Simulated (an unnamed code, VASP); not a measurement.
# Mo18AgS36: results and run times by method

The system is a supercell of composition Mo18AgS36 with a charge of +1 per cell. A run at the r²SCANh level (55 atoms, 1×1×1 k mesh) finished in 16 min in VASP, on one NVIDIA H100 GPU and 4 MPI ranks on an AMD EPYC 7R13 (Zen 3).

Cell: 55 atoms, edges of 9.367, 9.367 and 12.083 Å, angles of 90°, 90° and 120°, 16.69 Å³ per atom. Single points with forces and stress, run with VASP 6.6.1. Settings: a 1×1×1 k mesh; no spin polarisation.

| Method | Basis | Largest force (eV/Å) | Wall time | Hardware | Notes |
| --- | --- | --- | --- | --- | --- |
| PBE | PAW (Ag, Mo_sv, S), 400 eV | 0.016 | 6.2 min | 1 MPI rank, Intel Xeon |  |
| r²SCANh | PAW (Ag, Mo_sv, S), 440 eV | 0.390 | 16 min | 1 × NVIDIA H100 + 4 MPI ranks, AMD EPYC 7R13 (Zen 3) | PRECFOCK = Fast |

No cost ratio is given, since the runs differ in hardware and settings. The time of r²SCANh includes a first step with PBE, which took 3.5 min. A busy host probably lengthened the run of r²SCANh.

Cell: 55 atoms, edges of 9.367, 9.367 and 12.083 Å, angles of 90°, 90° and 120°, 16.69 Å³ per atom. Its atoms' positions may differ from those above. Single points with forces, computed with the unnamed code. Settings: a 1×1×1 shifted k mesh; no spin polarisation. Each run used one NVIDIA H100 GPU and 2 threads of an AMD EPYC 7R13 (Zen 3).

| Method | Basis | Gap (eV) | Largest force (eV/Å) |
| --- | --- | --- | --- |
| LDA | PAW (an earlier set), 420 eV | 1.41 | 0.429 |
| r²SCAN | PAW (an earlier set), 500 eV | 1.62 | 0.260 |

Each step of the r²SCANh run was launched with `mpirun -np 4 vasp_gam > vasp.out`.

Times are wall-clock times, each measured once on a host shared with other jobs, which makes it rough. Other jobs may have used the GPU too. Gaps lie between the cell's highest filled and lowest empty level on the k mesh. The 1×1×1 mesh is coarse, and a denser one would cost more. The results hold for the settings shown, and need not be converged.
